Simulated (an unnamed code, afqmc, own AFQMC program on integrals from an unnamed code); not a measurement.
# The cost of calculations on ZrS

ZrS has 2 atoms, and is taken here with a charge of +1 and with spin multiplicity 4, which need not be its ground state. A run at the CCSDT(Q)/def2-TZVPP level (98 basis functions) finished in 40 s in the unnamed code, on one NVIDIA H100 GPU and 2 threads of an AMD EPYC 7R13 (Zen 3).

Neighbour distances: Zr–S 2.18 Å. Single points, run with the unnamed code. Settings: unrestricted; core potential.

| Method | Basis | Energy (hartree) | Correlation energy (hartree) | Wall time | Hardware | Notes |
| --- | --- | --- | --- | --- | --- | --- |
| PBE | def2-TZVPP (98 functions) | −444.73076 | – | 11 s | 1 × NVIDIA H100 + 2 threads, AMD EPYC 7R13 (Zen 3) |  |
| B97M-V | def2-TZVPP (98 functions) | −444.79854 | – | 32 s | 1 × NVIDIA H100 + 2 threads, AMD EPYC 7R13 (Zen 3) |  |
| r²SCAN | def2-TZVPP (98 functions) | −444.88858 | – | 10 s | 1 × NVIDIA H100 + 2 threads, AMD EPYC 7R13 (Zen 3) | also forces |
| HF | def2-TZVPP (98 functions) | −443.79985 | – | 15 s | 1 thread, AMD EPYC 7R13 (Zen 3) |  |
| B3LYP | def2-TZVPP (98 functions) | −444.92264 | – | 8.5 s | 1 × NVIDIA H100 + 2 threads, AMD EPYC 7R13 (Zen 3) |  |
| PBE0 | def2-TZVPP (98 functions) | −444.74262 | – | 15 s | 1 × NVIDIA H100 + 2 threads, AMD EPYC 7R13 (Zen 3) | also forces |
| ωB97M-V | def2-TZVPP (98 functions) | −444.78428 | – | 8.5 s | 1 × NVIDIA H100 + 2 threads, AMD EPYC 7R13 (Zen 3) | also forces |
| B2PLYP | def2-TZVPP (98 functions) | −444.60964 | – | 6.5 s | 1 × NVIDIA H100 + 2 threads, AMD EPYC 7R13 (Zen 3) | 9 frozen orbitals |
| RPA@PBE | def2-TZVPP (98 functions) | −444.13899 | −0.36951 | 7.0 s | 1 × NVIDIA H100 + 2 threads, AMD EPYC 7R13 (Zen 3) | 9 frozen orbitals |
| CCSD(T) | def2-TZVPP (98 functions) | −444.01676 | −0.21691 | 38 s | 1 × NVIDIA H100 + 2 threads, AMD EPYC 7R13 (Zen 3) | 9 frozen orbitals |
| CCSD(T) | def2-QZVPP (151 functions) | −444.04509 | −0.23192 | 38 s | 1 × NVIDIA H100 + 1 thread, AMD EPYC 7R13 (Zen 3) | 9 frozen orbitals |
| CCSDT | def2-SVP (49 functions) | −443.81361 | −0.16577 | 55 s | 1 thread, Arm Neoverse V1 | 9 frozen orbitals |
| CCSDT(Q) | def2-TZVPP (98 functions) | −444.01878 | −0.21892 | 40 s | 1 × NVIDIA H100 + 2 threads, AMD EPYC 7R13 (Zen 3) | 9 frozen orbitals |

No ratio to PBE/def2-TZVPP is drawn for the higher levels, because of different hardware or settings or searches for a lower state. CCSDT(Q)/def2-TZVPP lies 2.02 millihartree below CCSD(T)/def2-TZVPP.

The geometry is the same as above. Single point, run with afqmc (an in-house AFQMC program). Settings: def2-SVP (49 functions); unrestricted; 9 correlated electrons; integrals made beforehand. AFQMC/CISD (phaseless, with the CISD trial state; statistical error 0.15 millihartree) result: energy −443.81307 hartree.

The CCSDT(Q)/def2-TZVPP run was launched with `dft run in.yaml --threads 2 --pin off --events-out ev --progress --plain --max-ram 16896MiB --backend cuda --devices 0, --max-vram 18GiB`.

Each time is the wall time of a single run on a host shared with other jobs, which makes it rough. Other jobs may have used the GPU too. The times of the unnamed code are those of a development build of December 2026. Unless noted, its times include a search for a lower state from other starts. The results hold for the settings shown, and need not be converged.
